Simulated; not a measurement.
# How long does CCSD(T) take for C2H2SiSn?

C2H2SiSn (SMILES [CH]1=[C]2[SiH]=[Sn]12) has 6 atoms, and is taken here as neutral and with spin multiplicity 1. A run at the CCSD(T)/def2-TZVP level (161 basis functions) finished in 41 s, on 2 threads of an Arm Neoverse V1. Every run below took under a minute.

Neighbour distances include: Sn–Si 2.67 Å, Sn–C 2.26 to 2.42 Å, Si–C 1.88 Å, C–C 1.28 Å. Single points, computed with an electronic-structure code. Hardware for each run: 2 threads of an Arm Neoverse V1.
- r²SCAN-D4 (def2-SVP, 82 functions; no search from other starts; core potential): 2.0 s; energy −580.96713 hartree
- HF (STO-3G, 48 functions): 0.46 s; energy −6324.71047 hartree

No cost ratio is given, since the runs differ in settings.

Another geometry was used too. Neighbour distances include: Sn–Si 2.86 Å, Sn–C 2.26 to 2.32 Å, Si–C 1.85 Å, C–C 1.30 Å. Single point, run with an electronic-structure code. Settings: def2-TZVP (161 functions); core potential. CCSD(T) (11 frozen orbitals) took 41 s on 2 threads of an Arm Neoverse V1. Result: energy −579.89038 hartree, correlation energy −0.76771 hartree.

The CCSD(T)/def2-TZVP run was launched with `dft run input.yaml --threads 2 --pin off --max-ram 4350MiB --events-out events.jsonl --progress --plain --runs-dir runs`.

Each time is the wall time of a single run on a host shared with other jobs, which makes it rough. The program was a development build of December 2026, and later builds may differ in speed. Unless noted, its times include a search for a lower state from other starts. Results belong to these settings; their convergence is not shown here.
